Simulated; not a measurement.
# What PBE and HSE06 cost for B17P15

The system is a supercell of composition B17P15. A run at the HSE06 level (32 atoms, 1×1×1 shifted k mesh) needed 15 s, on 8 threads of an Intel Xeon Platinum 8259CL (Cascade Lake), building on an earlier run. Every run below took under a minute.

Cell: 32 atoms, edges of 7.878 Å, angles of 109.5°, 11.76 Å³ per atom. Single points with forces, computed with an electronic-structure code. Settings: a 1×1×1 shifted k mesh; no spin polarisation. Each one ran with 8 threads of an Intel Xeon Platinum 8259CL (Cascade Lake).
- PBE (plane waves to 550 eV with PAW (an earlier set)): 3.3 s; gap 1.08 eV, largest force 0.010 eV/Å
- r²SCAN (plane waves to 500 eV with PAW (an earlier set)): 4.4 s; gap 1.28 eV, largest force 0.144 eV/Å
- HSE06 (plane waves to 420 eV with PAW (an earlier set); started from an earlier run; also populations and analysis of states): 15 s; largest force 0.216 eV/Å

No ratio to PBE is drawn for r²SCAN or HSE06, since the runs differ in settings. At one k point in this cell, the results of HSE06 may be off.

The HSE06 run was launched with `dft run input.yaml --threads 8 --pin off --max-ram 19783MiB --backend cpu --events-out ev --progress --plain --runs-dir out`.

Each time is the wall time of a single run on a shared host, where other jobs can slow it. The program was a development build of December 2026, and later builds may differ in speed. Gaps lie between the cell's highest filled and lowest empty level on the k mesh. The 1×1×1 mesh is coarse, and a denser one would cost more. Results belong to these settings; their convergence is not shown here.
